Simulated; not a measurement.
# Timings for CH3OS: PBE, CCSD(T) and more

CH3OS (SMILES CO[S-]) has 6 atoms, and is taken here with a charge of −1 and with spin multiplicity 1. A run at the CCSD(T)/def2-TZVPPD level (179 basis functions) finished in 15 s, on 2 threads of an Arm Neoverse V1. Every run below took under a minute.

Neighbour distances: S–O 1.74 Å, C–O 1.38 Å, C–H 1.10 Å. Single points, computed with an electronic-structure code. Settings: def2-TZVPPD (179 functions). Hardware for each run: 2 threads of an Arm Neoverse V1.
- PBE-D4: 1.6 s; energy −513.08401 hartree
- r²SCAN-D4: 3.5 s; energy −513.28984 hartree
- B3LYP-D4: 2.7 s; energy −513.41260 hartree
- PBE0-D4: 2.3 s; energy −513.11386 hartree, HOMO–LUMO gap 3.74 eV
- ωB97M-V: 7.5 s; energy −513.31564 hartree
- CCSD(T) (7 frozen orbitals): 15 s; energy −512.69445 hartree, correlation energy −0.65908 hartree

On like hardware and at like settings, r²SCAN-D4 took about 2.1 times as long as PBE-D4, ωB97M-V about 4.6 times and CCSD(T) about 8.8 times. The highest filled level lies above zero in at least one run, where the extra charge is then held only by the finite basis.

The CCSD(T) run was launched with `dft run in.yaml --threads 2 --pin off --events-out ev --progress --plain --max-ram 4352MiB`.

Times are wall-clock times, each measured once on a host shared with other jobs, which makes it rough. The times of the program are those of a development build of December 2026. Unless noted, its times include a search for a lower state from other starts. Results belong to these settings; their convergence is not shown here.
